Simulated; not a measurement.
# C2H8AlNS at 3 levels of theory: results, times and hardware

C2H8AlNS (SMILES [CH3][Al]([SH])[CH2]N) has 13 atoms, and is taken here as neutral and with spin multiplicity 1. A run at the CCSD(T)/def2-SVP level (118 basis functions) finished in 5.7 s, on 2 threads of an Intel Xeon 6975P-C (Granite Rapids).

Neighbour distances include: Al–S 2.20 Å, Al–C 1.95 to 1.98 Å, C–N 1.47 Å, S–H 1.35 Å. Single points, run with an electronic-structure code. Each run used 2 threads of an Intel Xeon 6975P-C (Granite Rapids).

| Method | Basis | Energy (hartree) | Correlation energy (hartree) | Wall time | Notes |
| --- | --- | --- | --- | --- | --- |
| MP2 | def2-TZVPP (289 functions) | −775.23187 | −0.82587 | 5.7 s | 13 frozen orbitals |
| CCSD(T) | def2-SVP (118 functions) | −774.76701 | −0.73771 | 5.7 s | 13 frozen orbitals |

No cost ratio is given, since the runs differ in settings.

Another geometry was used too. Neighbour distances include: Al–S 2.21 Å, Al–C 1.99 to 2.03 Å, C–N 1.47 Å, S–H 1.33 Å. Single point, run with an electronic-structure code. Settings: def2-SVP (118 functions); no search from other starts. r²SCAN-D4 took 1.1 s on 2 threads of an Intel Xeon 6975P-C (Granite Rapids). Result: energy −776.00198 hartree, HOMO–LUMO gap 3.66 eV.

The CCSD(T)/def2-SVP run was launched with `dft run input.yaml --threads 2 --pin off --max-ram 5220MiB --events-out events.jsonl --progress --plain --runs-dir runs`.

Each time is the wall time of a single run on a host shared with other jobs, which makes it rough. The times of the program are those of a development build of December 2026. Unless noted, its times include a search for a lower state from other starts. Results belong to these settings; their convergence is not shown here.
